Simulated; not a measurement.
What PBE and HSE06 cost for In3AlN4

The system is a crystal of composition In3AlN4. A run at the HSE06 level (8 atoms, 6×6×6 k mesh) finished in 3.9 min, on 4 threads of an Intel Xeon 6975P-C (Granite Rapids).

Cell: 8 atoms, space group R3m, edges of 11.451 Å, angles of 17.2°, 14.27 Å³ per atom. Single points with forces, stress and bands on a path, computed with an electronic-structure code. Settings: no spin polarisation. Hardware for each run: 4 threads of an Intel Xeon 6975P-C (Granite Rapids).

Method  Basis        k mesh  Gap (eV)  Pressure (GPa)  Largest force (eV/Å)  Wall time  Notes
PBE     PAW, 420 eV  8×8×8   0.13      4.0             0.150                 5.1 s
r²SCAN  PAW, 500 eV  8×8×8   0.43      0.0             0.005                 12 s       also fields on a grid
HSE06   PAW, 420 eV  6×6×6   1.09      −1.2            0.140                 3.9 min

No ratio to PBE is drawn for r²SCAN or HSE06, since the runs differ in settings.

Starting cell: 8 atoms, space group R3m, edges of 11.547 Å, angles of 17.2°, 14.67 Å³ per atom. Relaxation of cell and atoms, computed with an electronic-structure code. Settings: plane waves to 500 eV with PAW; an 8×8×8 k mesh; no spin polarisation. r²SCAN took 38 s on 4 threads of an Intel Xeon 6975P-C (Granite Rapids). Result: relaxed volume 14.27 Å³/atom, gap 0.43 eV.

The HSE06 run was launched with:
    dft run input.yaml --threads 4 --pin off --max-ram 6451MiB --backend cpu --events-out ev --progress --plain --runs-dir out

Each time is the wall time of a single run on a host shared with other jobs, which makes it rough. The times of the program are those of a development build of December 2026. Gaps are read on the k mesh, which can miss the band edges. The results hold for the settings shown, and need not be converged.
